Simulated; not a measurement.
# AlSi2HBrCl at 2 levels of theory: results, times and hardware

AlSi2HBrCl has 6 atoms, and is taken here as neutral and with spin multiplicity 1. A run at the r²SCAN-D4/def2-SVP level (109 basis functions) took 1.6 s, on 2 threads of an Intel Xeon Platinum 8375C (Ice Lake). Every run below took under ten seconds.

Neighbour distances include: Al–Br 2.34 Å, Al–Cl 2.05 Å, Si–Si 2.21 Å, Al–Si 2.47 Å. Single points, computed with an electronic-structure code. Each one ran with 2 threads of an Intel Xeon Platinum 8375C (Ice Lake).

| Method | Basis | Energy (hartree) | HOMO–LUMO gap (eV) | Wall time | Notes |
| --- | --- | --- | --- | --- | --- |
| r²SCAN-D4 | def2-SVP (109 functions) | −3855.55049 | 0.34 | 1.6 s | no search from other starts |
| HF | STO-3G (55 functions) | −3810.03414 | – | 0.75 s |  |

No cost ratio is given, since the runs differ in settings.

The r²SCAN-D4/def2-SVP run was launched with `dft run input.yaml --threads 2 --pin off --max-ram 4350MiB --events-out events.jsonl --progress --plain --runs-dir runs`.

Each time is the wall time of a single run on a shared host, where other jobs can slow it. The program was a development build of December 2026, and later builds may differ in speed. Unless noted, its times include a search for a lower state from other starts. Results belong to these settings; their convergence is not shown here.
